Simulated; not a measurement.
# How long does r²SCAN take for Sr2SnS4?

The system is a crystal of composition Sr2SnS4. A run at the r²SCAN level (14 atoms, 3×5×5 k mesh) needed 2.4 min, on 1 thread of an Arm Neoverse V2. Every run below took under ten minutes.

Cell: 14 atoms, space group Ama2, edges of 10.064, 6.365 and 6.365 Å, angles of 110°, 90° and 90°, 27.37 Å³ per atom. Single points with forces and stress, computed with an electronic-structure code. Settings: no spin polarisation.

| Method | Basis | k mesh | Gap (eV) | Pressure (GPa) | Largest force (eV/Å) | Wall time | Hardware | Notes |
| --- | --- | --- | --- | --- | --- | --- | --- | --- |
| PBE | PAW, 420 eV | 2×4×4 | 2.58 | 1.0 | 0.288 | 17 s | 4 threads, Intel Xeon at 2.5 GHz (Skylake/Cascade Lake) |  |
| r²SCAN | PAW, 500 eV | 3×5×5 | 3.06 | −0.1 | 0.028 | 2.4 min | 1 thread, Arm Neoverse V2 | also populations and field gradients |

No ratio is drawn from the two times, since the runs differ in hardware and settings.

Starting cell: 14 atoms, space group Ama2, edges of 9.877, 6.237 and 6.237 Å, angles of 109.8°, 90° and 90°, 25.82 Å³ per atom. Relaxation of cell and atoms, computed with an electronic-structure code. Further output: DOS, populations and fields on a grid. Settings: plane waves to 500 eV with PAW; a 3×5×5 k mesh; no spin polarisation; started from an earlier run. r²SCAN took 8.8 min on 2 threads of an Arm Neoverse V1. Result: relaxed volume 27.32 Å³/atom, gap 3.05 eV.

The r²SCAN (single point) run was launched with `dft run input.yaml --threads 1 --pin off --max-ram 2560MiB --backend cpu --events-out ev --progress --plain --runs-dir out`.

Times are wall-clock times, each measured once on a host shared with other jobs, which makes it rough. The times of the program are those of a development build of December 2026. Gaps are read on the k mesh, which can miss the band edges. Results belong to these settings; their convergence is not shown here.
